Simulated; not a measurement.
# What PBE and HSE06 cost for Zn64HSe64

The system is a supercell of composition Zn64HSe64 with a charge of −1 per cell. A run at the HSE06 level (129 atoms, 1×1×1 k mesh) needed 3.4 min, on one NVIDIA H100 GPU and 4 threads of an AMD EPYC 7R13 (Zen 3), building on an earlier run.

Cell: 129 atoms, edges of 16.023 Å, angles of 60°, 22.55 Å³ per atom. Single points with forces, run with an electronic-structure code. Settings: spin-polarised; total moment held. Hardware for each run: one NVIDIA H100 GPU and 4 threads of an AMD EPYC 7R13 (Zen 3).
- PBE (plane waves to 420 eV with PAW (an earlier set); 1×1×1 mesh; started from an earlier run): 6.8 s; no gap, largest force 0.087 eV/Å, net moment 2.00 μB
- r²SCAN (plane waves to 500 eV with PAW (an earlier set); 1×1×1 shifted mesh): 17 s; no gap, largest force 0.082 eV/Å, net moment 2.00 μB
- HSE06 (plane waves to 420 eV with PAW (an earlier set); 1×1×1 mesh; started from an earlier run; also populations, field gradients and analysis of states): 3.4 min; largest force 0.048 eV/Å

No ratio to PBE is drawn for r²SCAN or HSE06, since the runs differ in settings. At one k point in this cell, the results of HSE06 may be off.

Times are wall-clock times, each measured once on a host shared with other jobs, which makes it rough. Other jobs may have used the GPU too. The times of the program are those of a development build of December 2026. With spin, its times can include a search for a lower state. The 1×1×1 mesh is coarse, and a denser one would cost more. The results hold for the settings shown, and need not be converged.
